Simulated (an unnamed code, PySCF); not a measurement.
# The cost of calculations on C6H19AlO4Ti

C6H19AlO4Ti has 31 atoms, and is taken here as neutral and with spin multiplicity 1.

Neighbour distances include: Ti–O 1.77 to 1.83 Å, Al–O 1.91 Å, Al–C 1.97 to 2.14 Å, C–C 1.53 Å. The geometry comes from a search for a transition state. Single points, run with the unnamed code. Each one ran with 8 threads of an Intel Xeon 6975P-C (Granite Rapids).

| Method | Basis | Energy (hartree) | Dipole (D) | Wall time | Notes |
| --- | --- | --- | --- | --- | --- |
| LDA | def2-TZVPP | −1625.86630 | 2.65 | 5.6 s | also forces |
| PBE-D4 | def2-TZVPP | −1632.37605 | 2.69 | 7.4 s | also forces |
| B97M-V | def2-TZVPP | −1632.99780 | 2.82 | 23 s | also forces |
| r²SCAN-D4 | def2-TZVPP | −1633.02436 | 2.78 | 11 s | also forces |
| B3LYP-D4 | def2-TZVPP | −1633.45404 | 2.85 | 20 s | also forces |
| PBE0-D4 | def2-TZVPP | −1632.43480 | 2.85 | 20 s | also forces |
| ωB97M-V | def2-TZVPP | −1633.03056 | 3.05 | 33 s | also forces |
| B2PLYP | def2-TZVPP | −1632.64286 | – | 39 s |  |
| MP2 | def2-TZVPP | −1631.06212 | – | 27 s |  |
| CCSD(T) | def2-SVP (264 functions) | −1629.84721 | – | 3.9 min |  |

With matching settings and hardware, r²SCAN-D4/def2-TZVPP took about 1.5 times as long as PBE-D4/def2-TZVPP, and ωB97M-V/def2-TZVPP about 4.5 times. No ratio to PBE-D4/def2-TZVPP is drawn for B2PLYP/def2-TZVPP, MP2/def2-TZVPP or CCSD(T)/def2-SVP, since the runs differ in settings.

Another geometry was used too. Neighbour distances include: Ti–Al 3.35 Å, Ti–O 1.77 to 1.81 Å, Al–O 1.91 Å, Al–C 1.97 to 2.13 Å. The geometry comes from a search for a transition state. Single points, computed with PySCF 2.14.0. Settings: def2-TZVPP (682 functions); density fitting. Hardware for each run: 8 threads of an AMD EPYC 9R45 (Zen 5).

| Method | Energy (hartree) | Correlation energy (hartree) | HOMO–LUMO gap (eV) | Dipole (D) | Notes |
| --- | --- | --- | --- | --- | --- |
| PBE-D4 | −1632.37436 | – | 2.97 | 1.63 |  |
| r²SCAN-D4 | −1633.02304 | – | 3.30 | 1.69 |  |
| B3LYP-D4 | −1633.45249 | – | 4.68 | 1.77 |  |
| PBE-QIDH | −1632.13532 | – | – | – | 20 frozen orbitals |
| MP2 | −1631.05941 | −2.58772 | – | – | 20 frozen orbitals |

The MP2/def2-TZVPP (PySCF) run was launched with `python input.py`.

Each time is the wall time of a single run on a shared host, where other jobs can slow it. The times of the unnamed code are those of a development build of December 2026. Unless noted, its times include a search for a lower state from other starts. Results belong to these settings; their convergence is not shown here.
